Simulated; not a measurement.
# What PBE and CCSD(T) cost for InHSBr

InHSBr (SMILES [SH][In][Br]) has 4 atoms, and is taken here as neutral and with spin multiplicity 4, which need not be its ground state. A run at the CCSD(T)/def2-SVPD level (108 basis functions) finished in 4.9 min, on 1 thread of an Arm Neoverse V1. Every run below took under ten minutes.

Neighbour distances: In–Br 2.51 Å, In–S 2.43 Å, S–H 1.34 Å. Single points, run with an electronic-structure code. Settings: def2-SVPD (108 functions); unrestricted; core potential. Each one ran with 1 thread of an Arm Neoverse V1.

| Method | Energy (hartree) | Correlation energy (hartree) | Wall time | Notes |
| --- | --- | --- | --- | --- |
| BLYP | −3162.54592 | – | 41 s |  |
| PBE | −3162.01251 | – | 39 s |  |
| r²SCAN | −3162.60767 | – | 89 s |  |
| HF | −3159.26329 | – | 17 s |  |
| PBE0 | −3162.12748 | – | 43 s |  |
| MP2 | −3159.67780 | −0.41451 | 29 s | 18 frozen orbitals |
| CCSD(T) | −3159.71904 | −0.45576 | 4.9 min | 18 frozen orbitals |

No ratio to PBE is drawn for the higher levels, because of different settings or searches for a lower state. MP2 gives 91 % of the correlation energy of CCSD(T).

The CCSD(T) run was launched with `dft run input.yaml --threads 1 --pin off --max-ram 2610MiB --events-out events.jsonl --progress --plain --runs-dir runs`.

Each time is the wall time of a single run on a host shared with other jobs, which makes it rough. The program was a development build of December 2026, and later builds may differ in speed. Unless noted, its times include a search for a lower state from other starts. Results belong to these settings; their convergence is not shown here.
